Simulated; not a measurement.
# C2H5GaSi: results and run times by method

C2H5GaSi (SMILES [SiH3]C#[C][GaH2]) has 9 atoms, and is taken here as neutral and with spin multiplicity 1. A run at the r²SCAN-D4/def2-SVP level (103 basis functions) took 1.5 s, on 2 threads of an Arm Neoverse V2. Every run below took under ten seconds.

Neighbour distances include: Ga–C 1.96 Å, Si–C 1.86 Å, C–C 1.22 Å, Ga–H 1.57 Å. Single points, computed with an electronic-structure code. Each one ran with 2 threads of an Arm Neoverse V2.
- r²SCAN-D4 (def2-SVP, 103 functions; no search from other starts): 1.5 s; energy −2293.00601 hartree
- HF (STO-3G, 42 functions): 0.28 s; energy −2264.12756 hartree

No cost ratio is given, since the runs differ in settings.

The r²SCAN-D4/def2-SVP run was launched with `dft run input.yaml --threads 2 --pin off --max-ram 4350MiB --events-out events.jsonl --progress --plain --runs-dir runs`.

Times are wall-clock times, each measured once on a shared host, where other jobs can slow it. The times of the program are those of a development build of December 2026. Unless noted, its times include a search for a lower state from other starts. Results belong to these settings; their convergence is not shown here.
